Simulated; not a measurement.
# What r²SCAN and CCSD(T) cost for C4H9BClN

C4H9BClN (SMILES C=CC(C)NBCl) has 16 atoms, and is taken here as neutral and with spin multiplicity 1. A run at the CCSD(T)/def2-SVP level (147 basis functions) needed 34 s, on 4 threads of an Arm Neoverse V1. Every run below took under a minute.

Neighbour distances include: B–Cl 1.78 Å, C–N 1.45 Å, C–C 1.34 to 1.53 Å, B–N 1.39 Å. Single points, computed with an electronic-structure code. Each one ran with 4 threads of an Arm Neoverse V1.

| Method | Basis | Energy (hartree) | Correlation energy (hartree) | Wall time | Notes |
| --- | --- | --- | --- | --- | --- |
| MP2 | def2-TZVPP (354 functions) | −696.68129 | −1.16997 | 11 s | 11 frozen orbitals |
| CCSD(T) | def2-SVP (147 functions) | −696.14231 | −1.04553 | 34 s | 11 frozen orbitals |

No cost ratio is given, since the runs differ in settings.

Another geometry was used too. Neighbour distances include: B–Cl 1.74 Å, C–N 1.45 Å, C–C 1.32 to 1.53 Å, B–N 1.38 Å. Single point, run with an electronic-structure code. Settings: def2-SVP (147 functions); no search from other starts. r²SCAN-D4 took 2.3 s on 4 threads of an Arm Neoverse V1. Result: energy −697.20999 hartree.

The CCSD(T)/def2-SVP run was launched with `dft run input.yaml --threads 4 --pin off --max-ram 7830MiB --events-out events.jsonl --progress --plain --runs-dir runs`.

Each time is the wall time of a single run on a shared host, where other jobs can slow it. The program was a development build of December 2026, and later builds may differ in speed. Unless noted, its times include a search for a lower state from other starts. Results belong to these settings; their convergence is not shown here.
